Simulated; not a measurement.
# How long does CCSD(T) take for C2HGaSe?

C2HGaSe (SMILES C#[C][Ga+][Se-]) has 5 atoms, and is taken here as neutral and with spin multiplicity 1. A run at the CCSD(T)/def2-TZVP level (164 basis functions) took 28 s, on 2 threads of an Intel Xeon at 2.5 GHz (Skylake/Cascade Lake).

Neighbour distances: Ga–Se 2.14 Å, Ga–C 1.88 Å, C–C 1.22 Å, C–H 1.08 Å. Single points, run with an electronic-structure code. Each one ran with 2 threads of an Intel Xeon at 2.5 GHz (Skylake/Cascade Lake).

| Method | Basis | Energy (hartree) | Correlation energy (hartree) | HOMO–LUMO gap (eV) | Dipole (D) | Wall time | Notes |
| --- | --- | --- | --- | --- | --- | --- | --- |
| PBE0 | def2-TZVPD (194 functions) | −4402.58967 | – | 4.98 | 4.18 | 12 s | also forces |
| CCSD(T) | def2-TZVP (164 functions) | −4400.23201 | −0.80989 | – | – | 28 s | 20 frozen orbitals |

No ratio is drawn from the two times, since the runs differ in settings.

Another geometry was used too. Neighbour distances: Ga–Se 2.20 Å, Ga–C 1.99 Å, C–C 1.21 Å, C–H 1.06 Å. Single point, computed with an electronic-structure code. Settings: def2-SVP (97 functions); no search from other starts. r²SCAN-D4 took 3.6 s on 2 threads of an Intel Xeon at 2.5 GHz (Skylake/Cascade Lake). Result: energy −4402.52948 hartree.

The CCSD(T)/def2-TZVP run was launched with `dft run input.yaml --threads 2 --pin off --max-ram 4350MiB --events-out events.jsonl --progress --plain --runs-dir runs`.

Times are wall-clock times, each measured once on a shared host, where other jobs can slow it. The times of the program are those of a development build of December 2026. Unless noted, its times include a search for a lower state from other starts. Results belong to these settings; their convergence is not shown here.
